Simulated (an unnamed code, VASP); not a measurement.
# The cost of calculations on RbVCu2S4

The system is a crystal of composition RbVCu2S4. A run at the r²SCAN level (16 atoms, 3×4×4 k mesh) finished in 82 min in VASP, with 1 MPI rank on an AMD EPYC (Zen 5).

Cell: 16 atoms, space group Ama2, edges of 7.490, 9.666 and 9.666 Å, angles of 147.4°, 90° and 90°, 23.56 Å³ per atom. Single point with forces, stress, populations and field gradients, run with the unnamed code. Settings: plane waves to 420 eV with PAW; a 4×6×6 k mesh; no spin polarisation; PBE. Result: gap 1.11 eV, pressure 0.2 GPa, largest force 0.045 eV/Å.

Another cell: 16 atoms, space group Ama2, edges of 7.382, 9.488 and 9.488 Å, angles of 146.9°, 90° and 90°, 22.71 Å³ per atom. Single point with forces, stress and fields on a grid, run with VASP 6.6.1. Settings: plane waves to 660 eV with PAW (Cu, Rb_sv, S, V_sv); a 3×4×4 k mesh; no spin polarisation. r²SCAN took 82 min with 1 MPI rank on an AMD EPYC (Zen 5). Result: gap 1.27 eV, pressure −0.5 GPa, largest force 0.247 eV/Å.

The time of r²SCAN includes a first step with PBE, which took 20 min.

Each step of the r²SCAN run was launched with `mpirun -np 1 vasp_std > vasp.out`.

Times are wall-clock times, each measured once on a host shared with other jobs, which makes it rough. Gaps are read on the k mesh, which can miss the band edges. Results belong to these settings; their convergence is not shown here.
